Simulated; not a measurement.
# How long does CCSD(T) take for C4H4FNSe?

C4H4FNSe (SMILES Cc1n[se]cc1F) has 11 atoms, and is taken here as neutral and with spin multiplicity 1. A run at the CCSD(T)/def2-SVP level (136 basis functions) took 27 s, on 4 threads of an Arm Neoverse V1. Every run below took under a minute.

Neighbour distances include: N–Se 1.83 Å, C–Se 1.87 Å, C–F 1.34 Å, C–N 1.31 Å. Single points, run with an electronic-structure code. Each one ran with 4 threads of an Arm Neoverse V1.

| Method | Basis | Energy (hartree) | Correlation energy (hartree) | Wall time | Notes |
| --- | --- | --- | --- | --- | --- |
| MP2 | def2-TZVPP (290 functions) | −2708.97463 | −1.36277 | 8.4 s | 15 frozen orbitals |
| CCSD(T) | def2-SVP (136 functions) | −2708.12986 | −1.18148 | 27 s | 15 frozen orbitals |

No ratio is drawn from the two times, since the runs differ in settings.

Another geometry was used too. Neighbour distances include: N–Se 1.78 Å, C–Se 1.84 Å, C–F 1.34 Å, C–N 1.30 Å. Single point, run with an electronic-structure code. Settings: def2-SVP (136 functions); no search from other starts. r²SCAN-D4 took 1.8 s on 4 threads of an Arm Neoverse V1. Result: energy −2710.26271 hartree.

The CCSD(T)/def2-SVP run was launched with `dft run input.yaml --threads 4 --pin off --max-ram 7830MiB --events-out events.jsonl --progress --plain --runs-dir runs`.

Times are wall-clock times, each measured once on a shared host, where other jobs can slow it. The program was a development build of December 2026, and later builds may differ in speed. Unless noted, its times include a search for a lower state from other starts. Results belong to these settings; their convergence is not shown here.
